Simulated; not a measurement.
# How long does CCSD(T) take for CH2I2?

CH2I2 (SMILES [CH2-][I+]I) has 5 atoms, and is taken here as neutral and with spin multiplicity 1. A run at the CCSD(T)/def2-TZVPP level (159 basis functions) took 3.4 min, on 1 thread of an Arm Neoverse V2. Every run below took under five minutes.

Neighbour distances at the start: I–I 3.00 Å, C–I 1.99 Å, C–H 1.10 Å. Geometry optimisations, computed with an electronic-structure code. Settings: core potential.

| Method | Basis | Energy (hartree) | Dipole (D) | Wall time | Hardware | Notes |
| --- | --- | --- | --- | --- | --- | --- |
| PBE-D4 | def2-SVP (76 functions) | −634.53566 | 3.73 | 23 s | 2 threads, AMD EPYC (Zen 3) |  |
| r²SCAN-D4 | def2-TZVPP (159 functions) | −634.88103 | 3.65 | 21 s | 4 threads, Intel Xeon Platinum 8375C (Ice Lake) |  |
| HF | def2-SVP (76 functions) | −632.18965 | 5.61 | 59 s | 2 threads, AMD EPYC (Zen 3) |  |
| B3LYP-D4 | def2-TZVPP (159 functions) | −634.87109 | 3.80 | 14 s | 4 threads, Intel Xeon Platinum 8375C (Ice Lake) |  |
| PBE0-D4 | def2-TZVPP (159 functions) | −634.64821 | 3.51 | 41 s | 4 threads, AMD EPYC (Zen 3) |  |
| B2PLYP | def2-TZVPP (159 functions) | −634.29792 | – | 58 s | 4 threads, Intel Xeon Platinum 8259CL (Cascade Lake) | 9 frozen orbitals |

No ratio to PBE-D4/def2-SVP is drawn for the higher levels, since the runs differ in hardware and settings.

Neighbour distances: I–I 3.00 Å, C–I 1.99 Å, C–H 1.10 Å. Single point, computed with an electronic-structure code. Settings: def2-TZVPP (159 functions); core potential. CCSD(T) (9 frozen orbitals) took 3.4 min on 1 thread of an Arm Neoverse V2. Result: energy −633.43886 hartree, correlation energy −1.17917 hartree.

Neighbour distances at the start: I–I 2.92 Å, C–I 1.95 Å, C–H 1.08 Å. Geometry optimisation, computed with an electronic-structure code. Settings: def2-TZVPP (159 functions); core potential. MP2 (9 frozen orbitals) took 4.5 min on 2 threads of an AMD EPYC (Zen 3). Result: energy −633.45831 hartree, correlation energy −1.19693 hartree.

The CCSD(T)/def2-TZVPP run was launched with `dft run input.yaml --threads 1 --pin off --max-ram 2610MiB --events-out events.jsonl --progress --plain --runs-dir runs`.

Times are wall-clock times, each measured once on a shared host, where other jobs can slow it. The times of the program are those of a development build of December 2026. Unless noted, its times include a search for a lower state from other starts. The results hold for the settings shown, and need not be converged.
